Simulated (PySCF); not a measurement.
# CH10OSi3: results and run times by method

CH10OSi3 (SMILES CO[SiH]([SiH3])[SiH3]) has 15 atoms, and is taken here as neutral and with spin multiplicity 1. A TDDFT calculation at the PBE0/def2-SVPD level (195 basis functions) took 29 s in PySCF, on 1 thread of an Arm Neoverse V1. Every run below took under a minute.

Neighbour distances include: Si–Si 2.30 to 2.32 Å, Si–O 1.64 Å, C–O 1.39 Å, Si–H 1.46 to 1.49 Å. TDDFT calculations with polarisability, computed with PySCF 2.14.0 (with in-house routines). Settings: density fitting. Each one ran with 1 thread of an Arm Neoverse V1.

| Method | Basis | Lowest singlet excitation (eV) | HOMO–LUMO gap (eV) | Wall time | Notes |
| --- | --- | --- | --- | --- | --- |
| BHandHLYP | cc-pVDZ (132 functions) | 6.25 | 9.05 | 11 s | 1 singlet and 5 triplets |
| PBE0 | def2-SVPD (195 functions) | 5.64 | 6.88 | 29 s | 6 singlets and 2 triplets; also fields on a grid |

No cost ratio is given, since the runs differ in settings.

Times are wall-clock times, each measured once on a host shared with other jobs, which makes it rough. Results belong to these settings; their convergence is not shown here.
